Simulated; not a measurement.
# Timings for CH6BeInN: HF and r²SCAN

CH6BeInN has 10 atoms, and is taken here as neutral and with spin multiplicity 1. A run at the r²SCAN-D4/def2-SVP level (93 basis functions) took 3.9 s, on 2 threads of an Intel Xeon at 2.5 GHz (Skylake/Cascade Lake). Every run below took under ten seconds.

Neighbour distances include: In–C 2.38 Å, Be–In 2.78 Å, C–N 1.49 Å, Be–N 1.74 Å. Single points, computed with an electronic-structure code. Hardware for each run: 2 threads of an Intel Xeon at 2.5 GHz (Skylake/Cascade Lake).
- r²SCAN-D4 (def2-SVP, 93 functions; no search from other starts; core potential): 3.9 s; energy −301.23807 hartree
- HF (STO-3G, 48 functions): 1.5 s; energy −5791.92670 hartree

No cost ratio is given, since the runs differ in settings.

The r²SCAN-D4/def2-SVP run was launched with `dft run input.yaml --threads 2 --pin off --max-ram 4350MiB --events-out events.jsonl --progress --plain --runs-dir runs`.

Each time is the wall time of a single run on a shared host, where other jobs can slow it. The program was a development build of December 2026, and later builds may differ in speed. Unless noted, its times include a search for a lower state from other starts. The results hold for the settings shown, and need not be converged.
